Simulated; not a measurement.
How long does CCSD(T) take for Al7H?

Al7H has 8 atoms, and is taken here as neutral and with spin multiplicity 1. A run at the CCSD(T)/def2-TZVPP level (308 basis functions) needed 12 min, on 4 threads of an Arm Neoverse V1, building on an earlier run.

Neighbour distances: Al–Al 2.54 to 2.82 Å, Al–H 1.75 to 1.83 Å. Single points, run with an electronic-structure code. Settings: no search from other starts. Each run used 4 threads of an Arm Neoverse V1.

Method     Basis                       Energy (hartree)  Correlation energy (hartree)  HOMO–LUMO gap (eV)  Dipole (D)  Wall time  Notes
BLYP-D4    def2-TZVP (265 functions)   −1697.68367       –                             0.98                –           4.2 s      started from an earlier run
PBE-D4     def2-TZVP (265 functions)   −1696.74186       –                             1.02                –           4.6 s      started from an earlier run
r²SCAN-D4  def2-TZVP (265 functions)   −1697.46169       –                             1.17                0.97        11 s       started from an earlier run; also forces
HF         STO-3G (64 functions)       −1673.14873       –                             5.63                –           0.35 s
BHLYP-D4   def2-TZVP (265 functions)   −1697.60891       –                             3.14                –           11 s       started from an earlier run
LC-ωPBE    def2-TZVP (265 functions)   −1696.93993       –                             5.24                –           7.0 s      started from an earlier run
PBE0-D4    def2-TZVP (265 functions)   −1696.86654       –                             2.09                –           10 s       started from an earlier run
MP2        def2-TZVP (265 functions)   −1694.49185       −0.57586                      –                   –           9.5 s      35 frozen orbitals; started from an earlier run
RPA@PBE    def2-TZVP (265 functions)   −1694.80934       −0.97493                      –                   –           9.0 s      35 frozen orbitals; started from an earlier run
CCSD(T)    def2-TZVPP (308 functions)  −1694.57193       −0.65544                      –                   –           12 min     35 frozen orbitals; started from an earlier run

No ratio to PBE-D4/def2-TZVP is drawn for the higher levels, because of different settings or a start from an earlier run.

The CCSD(T)/def2-TZVPP run was launched with:
    dft run in.yaml --threads 4 --pin off --events-out ev --progress --plain --max-ram 4787MiB

Each time is the wall time of a single run on a host shared with other jobs, which makes it rough. The times of the program are those of a development build of December 2026. The results hold for the settings shown, and need not be converged.
